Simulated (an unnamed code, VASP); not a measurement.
CeNiSnH: results and run times by method

The system is a crystal of composition CeNiSnH. A run at the r²SCAN level (16 atoms, 3×3×4 k mesh) needed 1.8 h in VASP, with 1 MPI rank on an AMD EPYC (Zen 5).

Cell: 16 atoms, space group Pna2_1, edges of 7.201, 8.403 and 4.376 Å, angles of 90°, 16.55 Å³ per atom. Single point with forces, stress, DOS, Bader charges, populations and fields on a grid, run with the unnamed code. Settings: plane waves to 420 eV with PAW; a 3×3×4 k mesh; no spin polarisation; started from an earlier run; PBE. Result: no gap, pressure 0.9 GPa, largest force 1.192 eV/Å.

The forces show that the atoms are well away from equilibrium.

Another cell: 16 atoms, space group Pna2_1, edges of 7.275, 8.489 and 4.420 Å, angles of 90°, 17.06 Å³ per atom. Single point with forces, stress and fields on a grid, computed with VASP 6.6.1. Settings: plane waves to 800 eV with PAW (Ce, H, Ni, Sn_d); a 3×3×4 k mesh; no spin polarisation. r²SCAN took 1.8 h with 1 MPI rank on an AMD EPYC (Zen 5). Result: no gap, pressure −2.8 GPa, largest force 1.097 eV/Å.

The forces show that the atoms are well away from equilibrium. The time of r²SCAN includes a first step with PBE, which took 43 min.

Each step of the r²SCAN run was launched with:
    mpirun -np 1 vasp_std > vasp.out

Times are wall-clock times, each measured once on a host shared with other jobs, which makes it rough. The results hold for the settings shown, and need not be converged.
